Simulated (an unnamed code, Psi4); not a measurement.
BSiNH5 at 8 levels of theory: results, times and hardware

BSiNH5 has 8 atoms, and is taken here as neutral and with spin multiplicity 2. A run at the CCSD(T)/def2-TZVPP level (174 basis functions) took 80 s in the unnamed code, on 2 threads of an Arm Neoverse V1.

Neighbour distances include: Si–N 1.74 Å, B–N 1.40 Å, Si–H 1.49 Å, N–H 1.01 Å. Single points, run with the unnamed code. Settings: def2-TZVPP (174 functions); unrestricted. Each run used 2 threads of an Arm Neoverse V1.

Method     Energy (hartree)  Correlation energy (hartree)  Wall time  Notes
PBE-D4     −371.87037        –                             3.0 s
r²SCAN-D4  −372.06003        –                             6.0 s
B3LYP-D4   −372.17778        –                             3.9 s
PBE0-D4    −371.91220        –                             3.9 s
ωB97M-V    −372.06648        –                             12 s
CCSD(T)    −371.50768        −0.47395                      80 s       7 frozen orbitals

No ratio to PBE-D4 is drawn for the higher levels, because of different settings or searches for a lower state.

Another geometry was used too. Neighbour distances include: Si–N 1.80 Å, B–N 1.36 Å, Si–H 1.50 to 1.52 Å, N–H 1.01 Å. Single points, computed with Psi4 1.11. Settings: 6-311+G** (104 functions); unrestricted. Hardware for each run: 1 thread of an Intel Xeon Platinum 8223CL (Skylake/Cascade Lake).

Method  Energy (hartree)  Correlation energy (hartree)  Dipole (D)  Notes
HF      −370.99939        –                             1.86        also forces
MP2     −371.35983        −0.36043                      –           7 frozen orbitals

The CCSD(T)/def2-TZVPP run was launched with:
    dft run in.yaml --threads 2 --pin off --events-out ev --progress --plain --max-ram 4352MiB

Each time is the wall time of a single run on a host shared with other jobs, which makes it rough. The times of the unnamed code are those of a development build of December 2026. Unless noted, its times include a search for a lower state from other starts. The results hold for the settings shown, and need not be converged.
